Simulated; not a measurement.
# How long does r²SCAN take for CHIO?

CHIO (SMILES I.[C-]#[O+]) has 4 atoms, and is taken here as neutral and with spin multiplicity 1. A run at the r²SCAN-D4/def2-SVP level (59 basis functions) needed 0.97 s, on 1 thread of an Arm Neoverse V2.

Neighbour distances: C–O 1.13 Å, I–H 1.57 Å. No bond of normal length joins CO and HI, which come within 2.92 Å. Single points, computed with an electronic-structure code. Each one ran with 1 thread of an Arm Neoverse V2.

| Method | Basis | Energy (hartree) | Wall time | Notes |
| --- | --- | --- | --- | --- |
| r²SCAN-D4 | def2-SVP (59 functions) | −411.56471 | 0.97 s | no search from other starts; core potential |
| HF | STO-3G (38 functions) | −6962.47374 | 0.26 s |  |

No cost ratio is given, since the runs differ in settings.

The r²SCAN-D4/def2-SVP run was launched with `dft run input.yaml --threads 1 --pin off --max-ram 2610MiB --events-out events.jsonl --progress --plain --runs-dir runs`.

Each time is the wall time of a single run on a shared host, where other jobs can slow it. The times of the program are those of a development build of December 2026. Unless noted, its times include a search for a lower state from other starts. Results belong to these settings; their convergence is not shown here.
